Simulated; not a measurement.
# The cost of calculations on Zr7TaO16

The system is a supercell of composition Zr7TaO16. A run at the HSE06 level (24 atoms, 1×1×1 shifted k mesh) finished in 40 s, on 8 threads of an Arm Neoverse V1, building on an earlier run. Every run below took under a minute.

Cell: 24 atoms, edges of 7.511, 6.818 and 7.376 Å, angles of 63.8°, 65.7° and 61.7°, 12.02 Å³ per atom. Single points with forces, computed with an electronic-structure code. Settings: a 1×1×1 shifted k mesh; spin-polarised; total moment held. Hardware for each run: 8 threads of an Arm Neoverse V1.

| Method | Basis | Gap (eV) | Largest force (eV/Å) | Net moment (μB) | Wall time | Notes |
| --- | --- | --- | --- | --- | --- | --- |
| PBE | PAW (an earlier set), 550 eV | 0.42 | 0.025 | 1.00 | 4.4 s |  |
| r²SCAN | PAW (an earlier set), 500 eV | 0.65 | 0.181 | 1.00 | 8.6 s |  |
| HSE06 | PAW (an earlier set), 420 eV | 1.41 | 0.474 | 1.00 | 40 s | started from an earlier run; also populations, field gradients and analysis of states |

No ratio to PBE is drawn for r²SCAN or HSE06, since the runs differ in settings.

The HSE06 run was launched with `dft run input.yaml --threads 8 --pin off --max-ram 18841MiB --backend cpu --events-out ev --progress --plain --runs-dir out`.

Each time is the wall time of a single run on a host shared with other jobs, which makes it rough. The times of the program are those of a development build of December 2026. With spin, its times can include a search for a lower state. Gaps lie between the cell's highest filled and lowest empty level on the k mesh. The 1×1×1 mesh is coarse, and a denser one would cost more. Results belong to these settings; their convergence is not shown here.
